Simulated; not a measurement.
# CH7AlO: results and run times by method

CH7AlO has 10 atoms, and is taken here as neutral and with spin multiplicity 1. A run at the CCSD(T)/def2-TZVPP level (202 basis functions) needed 61 s, on 2 threads of an Arm Neoverse V1.

Neighbour distances include: Al–O 2.04 Å, Al–C 1.97 Å, Al–H 1.60 to 1.61 Å, O–H 0.96 Å. The geometry need not be a minimum. Single points, computed with an electronic-structure code. Hardware for each run: 2 threads of an Arm Neoverse V1.

| Method | Basis | Energy (hartree) | Correlation energy (hartree) | HOMO–LUMO gap (eV) | Wall time | Notes |
| --- | --- | --- | --- | --- | --- | --- |
| BLYP-D4 | def2-TZVPP (202 functions) | −360.00462 | – | – | 2.1 s |  |
| PBE-D4 | def2-TZVPP (202 functions) | −359.75467 | – | – | 2.1 s |  |
| B97M-V | def2-TZVPP (202 functions) | −359.96542 | – | – | 11 s |  |
| r²SCAN-D4 | def2-TZVPP (202 functions) | −359.94724 | – | – | 5.0 s |  |
| HF | STO-3G (26 functions) | −354.33517 | – | – | 0.10 s |  |
| B3LYP-D4 | def2-TZVPP (202 functions) | −360.08207 | – | – | 2.8 s |  |
| PBE0-D4 | def2-TZVPP (202 functions) | −359.79161 | – | 6.80 | 3.2 s |  |
| ωB97M-V | def2-TZVPP (202 functions) | −359.95897 | – | – | 11 s |  |
| PBE-QIDH | def2-TZVPP (202 functions) | −359.68819 | – | – | 6.0 s | 7 frozen orbitals |
| MP2 | def2-QZVPP (394 functions) | −359.38211 | −0.57523 | – | 26 s | 7 frozen orbitals |
| RPA@PBE | def2-TZVPP (202 functions) | −359.67874 | −0.91893 | – | 6.0 s | 7 frozen orbitals |
| CCSD(T) | def2-TZVPP (202 functions) | −359.38554 | −0.59188 | – | 61 s | 7 frozen orbitals |

On like hardware and at like settings, PBE-QIDH/def2-TZVPP took about 2.9 times as long as PBE-D4/def2-TZVPP, RPA@PBE/def2-TZVPP about 2.9 times and CCSD(T)/def2-TZVPP about 30 times. No ratio to PBE-D4/def2-TZVPP is drawn for MP2/def2-QZVPP, since the runs differ in settings.

The CCSD(T)/def2-TZVPP run was launched with `dft run in.yaml --threads 2 --pin off --events-out ev --progress --plain --max-ram 4352MiB`.

Each time is the wall time of a single run on a host shared with other jobs, which makes it rough. The program was a development build of December 2026, and later builds may differ in speed. Unless noted, its times include a search for a lower state from other starts. Results belong to these settings; their convergence is not shown here.
